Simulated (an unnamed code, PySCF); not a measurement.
# The cost of calculations on C4H7BO3

C4H7BO3 (SMILES O=CC1COBOC1) has 15 atoms, and is taken here as neutral and with spin multiplicity 1.

Neighbour distances include: C–O 1.20 to 1.41 Å, B–O 1.35 Å, C–C 1.51 to 1.54 Å, C–H 1.09 to 1.11 Å. Single points, computed with the unnamed code. Hardware for each run: 4 threads of an AMD EPYC 9R45 (Zen 5).
- r²SCAN-D4 (def2-SVP, 147 functions; no search from other starts): 0.66 s; energy −406.70154 hartree
- HF (STO-3G, 47 functions): 0.12 s; energy −399.70323 hartree

No ratio is drawn from the two times, since the runs differ in settings.

Another geometry was used too. Neighbour distances include: C–O 1.20 to 1.41 Å, B–O 1.36 Å, C–C 1.51 to 1.53 Å, C–H 1.10 to 1.12 Å. NMR calculation, run with PySCF 2.14.0 (with in-house routines). Settings: pcSseg-1 (171 functions); density fitting; ωB97X-D. Result: mean C shielding 90.5 ppm, mean H shielding 26.84 ppm, HOMO–LUMO gap 10.35 eV.

The r²SCAN-D4/def2-SVP run was launched with `dft run input.yaml --threads 4 --pin off --max-ram 7830MiB --events-out events.jsonl --progress --plain --runs-dir runs`.

Each time is the wall time of a single run on a host shared with other jobs, which makes it rough. The times of the unnamed code are those of a development build of December 2026. Unless noted, its times include a search for a lower state from other starts. Results belong to these settings; their convergence is not shown here.
